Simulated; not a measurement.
# How long does r²SCAN take for MoCu5?

The system is a crystal of composition MoCu5. A run at the r²SCAN level (6 atoms, 12×12×4 k mesh) needed 42 s, on 1 thread of an Intel Xeon Platinum 8488C (Sapphire Rapids). Every run below took under five minutes.

Cell: 6 atoms, space group P4/mmm, edges of 2.586, 2.586 and 11.310 Å, angles of 90°, 12.61 Å³ per atom. Single points with forces and stress, computed with an electronic-structure code. Settings: a 12×12×4 k mesh; no spin polarisation. Hardware for each run: 1 thread of an Intel Xeon Platinum 8488C (Sapphire Rapids).
- PBE (plane waves to 420 eV with PAW; also bands on a path, DOS, Bader charges, populations and fields on a grid): 88 s; no gap, pressure 0.0 GPa, largest force 0.001 eV/Å
- r²SCAN (plane waves to 500 eV with PAW): 42 s; no gap, pressure −5.8 GPa, largest force 0.075 eV/Å

No cost ratio is given, since the runs differ in settings.

The r²SCAN run was launched with `dft run input.yaml --threads 1 --pin off --max-ram 2560MiB --backend cpu --events-out ev --progress --plain --runs-dir out`.

Each time is the wall time of a single run on a host shared with other jobs, which makes it rough. The times of the program are those of a development build of December 2026. Results belong to these settings; their convergence is not shown here.
